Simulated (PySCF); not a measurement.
# C12H20O3 at 2 levels of theory: results, times and hardware

C12H20O3 (SMILES CC(=O)C(C)CC(C(C)=O)C(C)C(C)=O) has 35 atoms, and is taken here as neutral and with spin multiplicity 1. An NMR calculation at the CAM-B3LYP/6-31G* level (250 basis functions) finished in 2.4 min in PySCF, on 1 thread of an Arm Neoverse V1.

Neighbour distances: C–O 1.21 Å, C–C 1.50 to 1.54 Å, C–H 1.09 Å. NMR calculations, run with PySCF 2.14.0 (with in-house routines). Settings: 6-31G* (250 functions); density fitting. Each one ran with 1 thread of an Arm Neoverse V1.
- LDA: 2.1 min; mean C shielding 114.8 ppm, mean H shielding 29.94 ppm, HOMO–LUMO gap 3.39 eV
- CAM-B3LYP: 2.4 min; mean C shielding 118.3 ppm, mean H shielding 30.61 ppm, HOMO–LUMO gap 8.94 eV

On like hardware and at like settings, CAM-B3LYP took about 1.1 times as long as LDA.

Each time is the wall time of a single run on a shared host, where other jobs can slow it. The results hold for the settings shown, and need not be converged.
